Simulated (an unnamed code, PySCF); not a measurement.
# What r²SCAN and CCSD(T) cost for C4H9P

C4H9P (SMILES C1CCPC1) has 14 atoms, and is taken here as neutral and with spin multiplicity 1. A run at the CCSD(T)/def2-SVP level (119 basis functions) needed 18 s in the unnamed code, on 2 threads of an Intel Xeon at 2.7 GHz.

Neighbour distances: C–P 1.89 to 1.91 Å, C–C 1.53 to 1.54 Å, P–H 1.43 Å, C–H 1.10 Å. Single points, computed with the unnamed code. Each one ran with 2 threads of an Intel Xeon at 2.7 GHz.

| Method | Basis | Energy (hartree) | Correlation energy (hartree) | Wall time | Notes |
| --- | --- | --- | --- | --- | --- |
| MP2 | def2-TZVPP (292 functions) | −498.35986 | −0.84572 | 19 s | 9 frozen orbitals |
| CCSD(T) | def2-SVP (119 functions) | −498.00482 | −0.77891 | 18 s | 9 frozen orbitals |

No ratio is drawn from the two times, since the runs differ in settings.

Another geometry was used too. Neighbour distances: C–P 1.86 to 1.88 Å, C–C 1.52 to 1.53 Å, P–H 1.40 Å, C–H 1.09 Å. NMR calculation with field gradients, run with PySCF 2.14.0 (with in-house routines). Settings: pcSseg-1 (137 functions); density fitting; PBE0. Result: mean C shielding 157.7 ppm, mean H shielding 29.86 ppm, HOMO–LUMO gap 7.53 eV.

Neighbour distances: C–P 1.86 to 1.88 Å, C–C 1.52 to 1.53 Å, P–H 1.40 Å, C–H 1.09 Å. Single point, computed with the unnamed code. Settings: def2-SVP (119 functions); no search from other starts. r²SCAN-D4 took 2.2 s on 2 threads of an Intel Xeon at 2.7 GHz. Result: energy −498.84708 hartree.

The CCSD(T)/def2-SVP run was launched with `dft run input.yaml --threads 2 --pin off --max-ram 4350MiB --events-out events.jsonl --progress --plain --runs-dir runs`.

Each time is the wall time of a single run on a shared host, where other jobs can slow it. The times of the unnamed code are those of a development build of December 2026. Unless noted, its times include a search for a lower state from other starts. The results hold for the settings shown, and need not be converged.
